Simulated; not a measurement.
# What PBE and RPA@PBE cost for GeSiHCl

GeSiHCl has 4 atoms, and is taken here as neutral and with spin multiplicity 1. A run at the RPA@PBE/cc-pVDZ level (68 basis functions) needed 23 s, on 1 thread of an AMD EPYC 7R13 (Zen 3).

Neighbour distances: Ge–Si 2.37 Å, Si–Cl 2.07 Å, Ge–H 1.59 Å. Single points, computed with an electronic-structure code. Settings: cc-pVDZ (68 functions); unrestricted. Each run used 1 thread of an AMD EPYC 7R13 (Zen 3).

| Method | Energy (hartree) | Correlation energy (hartree) | Dipole (D) | Wall time | Notes |
| --- | --- | --- | --- | --- | --- |
| PBE | −2826.58652 | – | – | 15 s |  |
| r²SCAN | −2827.16664 | – | 0.60 | 64 s | also forces |
| HF | −2824.33194 | – | – | 8.5 s |  |
| B3LYP | −2827.31325 | – | – | 22 s |  |
| PBE0 | −2826.70005 | – | 0.73 | 27 s | also forces |
| r²SCAN0 | −2827.14013 | – | – | 47 s |  |
| B2PLYP | −2826.53737 | – | – | 26 s | 24 frozen orbitals |
| RPA@PBE | −2824.79225 | −0.50563 | – | 23 s | 24 frozen orbitals |

No ratio to PBE is drawn for the higher levels, because of different settings or searches for a lower state. ⟨S²⟩ of the unrestricted determinant reaches 1.24, against 0.00 for a pure spin state.

The RPA@PBE run was launched with `dft run in.yaml --threads 1 --pin off --events-out ev --progress --plain --max-ram 4096MiB --backend cpu`.

Times are wall-clock times, each measured once on a host shared with other jobs, which makes it rough. The times of the program are those of a development build of December 2026. Unless noted, its times include a search for a lower state from other starts. The results hold for the settings shown, and need not be converged.
